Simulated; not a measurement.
# Timings for CH2ClFO: PBE, CCSD(T) and more

CH2ClFO has 6 atoms, and is taken here with a charge of +1 and with spin multiplicity 2. A run at the CCSD(T)/def2-TZVPP level (163 basis functions) finished in 3.1 min, on 2 threads of an Arm Neoverse V2.

Neighbour distances include: C–Cl 1.79 Å, C–F 1.36 Å, C–O 1.35 Å, O–H 0.97 Å. Single points, computed with an electronic-structure code. Settings: unrestricted. Each one ran with 2 threads of an Arm Neoverse V2.

| Method | Basis | Energy (hartree) | Correlation energy (hartree) | Wall time | Notes |
| --- | --- | --- | --- | --- | --- |
| PBE-D4 | def2-TZVPP (163 functions) | −673.86973 | – | 6.0 s |  |
| r²SCAN-D4 | def2-TZVPP (163 functions) | −674.13588 | – | 12 s |  |
| B3LYP-D4 | def2-TZVPP (163 functions) | −674.27722 | – | 9.5 s |  |
| PBE0-D4 | def2-TZVPP (163 functions) | −673.88940 | – | 9.5 s |  |
| ωB97M-V | def2-TZVPP (163 functions) | −674.16590 | – | 29 s |  |
| B2PLYP | def2-TZVPP (163 functions) | −673.98723 | – | 16 s | 8 frozen orbitals |
| MP2 | def2-QZVPP (301 functions) | −673.42994 | −0.87495 | 84 s | 8 frozen orbitals |
| CCSD(T) | def2-TZVPP (163 functions) | −673.40159 | −0.86910 | 3.1 min | 8 frozen orbitals |

No ratio to PBE-D4/def2-TZVPP is drawn for the higher levels, because of different settings or searches for a lower state.

The CCSD(T)/def2-TZVPP run was launched with `dft run in.yaml --threads 2 --pin off --events-out ev --progress --plain --max-ram 4352MiB`.

Each time is the wall time of a single run on a shared host, where other jobs can slow it. The program was a development build of December 2026, and later builds may differ in speed. Unless noted, its times include a search for a lower state from other starts. The results hold for the settings shown, and need not be converged.
